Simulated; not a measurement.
# C5H8OSi at 2 levels of theory: results, times and hardware

C5H8OSi (SMILES CC1=C(O)C=C[SiH2]1) has 15 atoms, and is taken here as neutral and with spin multiplicity 1. A run at the r²SCAN-D4/def2-SVP level (142 basis functions) needed 2.9 s, on 2 threads of an Intel Xeon at 2.7 GHz.

Neighbour distances include: Si–C 1.88 Å, C–O 1.36 Å, C–C 1.33 to 1.50 Å, Si–H 1.46 Å. Single points, computed with an electronic-structure code. Each one ran with 2 threads of an Intel Xeon at 2.7 GHz.
- r²SCAN-D4 (def2-SVP, 142 functions; no search from other starts): 2.9 s; energy −559.55616 hartree, HOMO–LUMO gap 3.27 eV
- HF (STO-3G, 47 functions): 0.49 s; energy −551.08593 hartree

No ratio is drawn from the two times, since the runs differ in settings.

The r²SCAN-D4/def2-SVP run was launched with `dft run input.yaml --threads 2 --pin off --max-ram 5220MiB --events-out events.jsonl --progress --plain --runs-dir runs`.

Each time is the wall time of a single run on a host shared with other jobs, which makes it rough. The times of the program are those of a development build of December 2026. Unless noted, its times include a search for a lower state from other starts. The results hold for the settings shown, and need not be converged.
